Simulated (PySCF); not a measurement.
# Timings for C3BiN3S3: TPSSh and CAM-B3LYP

C3BiN3S3 has 10 atoms, and is taken here as neutral and with spin multiplicity 1. A run at the CAM-B3LYP level (164 basis functions) took 39 s in PySCF, on 4 threads of an Intel Xeon at 2.5 GHz (Skylake/Cascade Lake), building on an earlier run. Every run below took under a minute.

Neighbour distances: Bi–N 2.15 Å, C–S 1.58 Å, C–N 1.21 Å. Single points with forces, run with PySCF 2.14.0. Settings: Bi def2-SVP with ECP60, N def2-SVP, C def2-SVP, S def2-SVP (164 functions); density fitting; started from an earlier run. Each run used 4 threads of an Intel Xeon at 2.5 GHz (Skylake/Cascade Lake).

| Method | Energy (hartree) | HOMO–LUMO gap (eV) | Dipole (D) | Wall time |
| --- | --- | --- | --- | --- |
| CAM-B3LYP | −1687.06349 | 6.74 | 5.06 | 39 s |
| TPSSh | −1687.21967 | 3.79 | 4.84 | 39 s |

No ratio is drawn from the two times, because of a start from an earlier run.

The CAM-B3LYP run was launched with `OMP_NUM_THREADS=4 python run.py`.

Times are wall-clock times, each measured once on a host shared with other jobs, which makes it rough. Results belong to these settings; their convergence is not shown here.
